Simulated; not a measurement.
How long does HSE06 take for Al3S4I?

The system is a periodic cell of composition Al3S4I. A run at the HSE06 level (8 atoms, 6×4×2 k mesh) needed 20 min, on 1 thread of an AMD EPYC 9R45 (Zen 5).

Cell: 8 atoms, space group P1, edges of 3.712, 7.740 and 9.221 Å, angles of 87.8°, 90° and 77.2°, 32.28 Å³ per atom. Single points, run with an electronic-structure code. Settings: no spin polarisation. Each one ran with 1 thread of an AMD EPYC 9R45 (Zen 5).

Method  Basis        k mesh  Gap (eV)  Pressure (GPa)  Largest force (eV/Å)  Wall time  Notes
PBE     PAW, 420 eV  8×4×4   2.36      –               –                     38 s       started from an earlier run; also bands on a path
r²SCAN  PAW, 500 eV  8×4×4   2.89      –               –                     34 s       started from an earlier run; also analysis of states
HSE06   PAW, 420 eV  6×4×2   3.40      −1.1            0.359                 20 min     also forces, stress, bands on a path, DOS, populations and fields on a grid

No ratio to PBE is drawn for r²SCAN or HSE06, since the runs differ in settings.

The HSE06 run was launched with:
    dft run input.yaml --threads 1 --pin off --max-ram 2560MiB --backend cpu --events-out ev --progress --plain --runs-dir out

Each time is the wall time of a single run on a shared host, where other jobs can slow it. The program was a development build of December 2026, and later builds may differ in speed. Gaps are read on the k mesh, which can miss the band edges. Results belong to these settings; their convergence is not shown here.
